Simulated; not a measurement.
# How long does CCSD(T) take for W2Si5?

W2Si5 has 7 atoms, and is taken here as neutral and with spin multiplicity 3, which need not be its ground state. A run at the CCSD(T)/def2-SVP level (154 basis functions) needed 5.9 min, on 4 threads of an Arm Neoverse V2, building on an earlier run. Every run below took under ten minutes.

Neighbour distances: W–W 2.43 Å, W–Si 2.46 to 2.83 Å, Si–Si 2.41 to 2.51 Å. Single points, run with an electronic-structure code. Settings: unrestricted; no search from other starts; core potential; started from an earlier run. Hardware for each run: 4 threads of an Arm Neoverse V2.

| Method | Basis | Energy (hartree) | Correlation energy (hartree) | Wall time | Notes |
| --- | --- | --- | --- | --- | --- |
| PBE-D4 | def2-TZVP (265 functions) | −1581.08293 | – | 32 s |  |
| r²SCAN-D4 | def2-TZVP (265 functions) | −1581.61846 | – | 85 s |  |
| PBE0-D4 | def2-TZVP (265 functions) | −1581.05888 | – | 92 s |  |
| r²SCANh-D4 | def2-TZVP (265 functions) | −1581.55140 | – | 2.2 min |  |
| PBE-QIDH | def2-TZVP (265 functions) | −1580.37718 | – | 54 s | 25 frozen orbitals |
| MP2 | def2-TZVP (265 functions) | −1578.74976 | −1.47401 | 96 s | 25 frozen orbitals |
| CCSD(T) | def2-SVP (154 functions) | −1577.97663 | −1.24694 | 5.9 min | 25 frozen orbitals |

No ratio to PBE-D4/def2-TZVP is drawn for the higher levels, because of different settings or a start from an earlier run. ⟨S²⟩ of the unrestricted determinant reaches 3.10, against 2.00 for a pure spin state. The T1 diagnostic reaches 0.075, so coupled cluster is less dependable here than usual.

The CCSD(T)/def2-SVP run was launched with `dft run in.yaml --threads 4 --pin off --events-out ev --progress --plain --max-ram 4787MiB`.

Times are wall-clock times, each measured once on a host shared with other jobs, which makes it rough. The program was a development build of December 2026, and later builds may differ in speed. Results belong to these settings; their convergence is not shown here.
